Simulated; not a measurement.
# GeSiN at 13 levels of theory: results, times and hardware

GeSiN has 3 atoms, and is taken here with a charge of +1 and with spin multiplicity 5, which need not be its ground state. A run at the CCSDT(Q)/cc-pVDZ level (59 basis functions) needed 59 s, on 1 thread of an Arm Neoverse V1.

Neighbour distances: Ge–Si 2.32 Å, Si–N 1.66 Å. Single points, computed with an electronic-structure code. Hardware for each run: 1 thread of an Arm Neoverse V1.

| Method | Basis | Energy (hartree) | Correlation energy (hartree) | Wall time | Notes |
| --- | --- | --- | --- | --- | --- |
| PBE | cc-pVDZ (59 functions) | −2420.18826 | – | 15 s | unrestricted |
| revPBE | cc-pVDZ (59 functions) | −2420.48466 | – | 9.5 s | unrestricted |
| r²SCAN | cc-pVDZ (59 functions) | −2420.64064 | – | 32 s | unrestricted |
| HF | cc-pVDZ (59 functions) | −2418.30473 | – | 5.5 s | unrestricted |
| B3LYP | cc-pVDZ (59 functions) | −2420.77051 | – | 7.5 s | unrestricted |
| PBE0 | cc-pVDZ (59 functions) | −2420.26482 | – | 7.5 s | unrestricted |
| ωB97M-V | cc-pVDZ (59 functions) | −2420.56274 | – | 33 s | unrestricted |
| B2PLYP | cc-pVDZ (59 functions) | −2420.11903 | – | 14 s | 20 frozen orbitals; unrestricted |
| RPA@PBE | cc-pVDZ (59 functions) | −2418.68319 | −0.41989 | 25 s | 20 frozen orbitals; unrestricted |
| BCCD | cc-pVDZ (59 functions) | −2418.55015 | −0.24541 | 19 s | 20 frozen orbitals; unrestricted |
| CCSD(T) | cc-pVDZ (59 functions) | −2418.56049 | −0.25575 | 20 s | 20 frozen orbitals; unrestricted |
| CCSDT | STO-3G (32 functions) | −2390.84905 | −0.16510 | 12 s | 20 frozen orbitals; restricted open-shell |
| CCSDT(Q) | cc-pVDZ (59 functions) | −2418.56368 | −0.25894 | 59 s | 20 frozen orbitals; unrestricted |

No ratio to PBE/cc-pVDZ is drawn for the higher levels, because of different settings or searches for a lower state. CCSDT(Q)/cc-pVDZ lies 3.19 millihartree below CCSD(T)/cc-pVDZ. The T1 diagnostic reaches 0.075, so coupled cluster is less dependable here than usual.

The CCSDT(Q)/cc-pVDZ run was launched with `dft run in.yaml --threads 1 --pin off --events-out ev --progress --plain --max-ram 2393MiB`.

Each time is the wall time of a single run on a host shared with other jobs, which makes it rough. The program was a development build of December 2026, and later builds may differ in speed. Unless noted, its times include a search for a lower state from other starts. Results belong to these settings; their convergence is not shown here.
